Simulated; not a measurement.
What PBE and r²SCAN cost for Cu27C4NH5

The system is a slab of composition Cu27C4NH5. A run at the r²SCAN level (37 atoms, 4×4×1 k mesh) needed 2.8 min, on 8 threads of an Intel Xeon at 2.5 GHz (Skylake/Cascade Lake).

Cell: 37 atoms, edges of 7.669, 7.669 and 22.174 Å, angles of 90°, 90° and 60°. Single points with forces, run with an electronic-structure code. Settings: a 4×4×1 k mesh; no spin polarisation. Each run used 8 threads of an Intel Xeon at 2.5 GHz (Skylake/Cascade Lake).

Method  Basis        Gap (eV)  Largest force (eV/Å)  Wall time
PBE     PAW, 420 eV  none      0.167                 84 s
r²SCAN  PAW, 500 eV  none      0.345                 2.8 min

No ratio is drawn from the two times, since the runs differ in settings.

The r²SCAN run was launched with:
    dft run input.yaml --threads 8 --pin off --max-ram 15360MiB --backend cpu --events-out ev --progress --plain --runs-dir out

Times are wall-clock times, each measured once on a host shared with other jobs, which makes it rough. The times of the program are those of a development build of December 2026. Results belong to these settings; their convergence is not shown here.
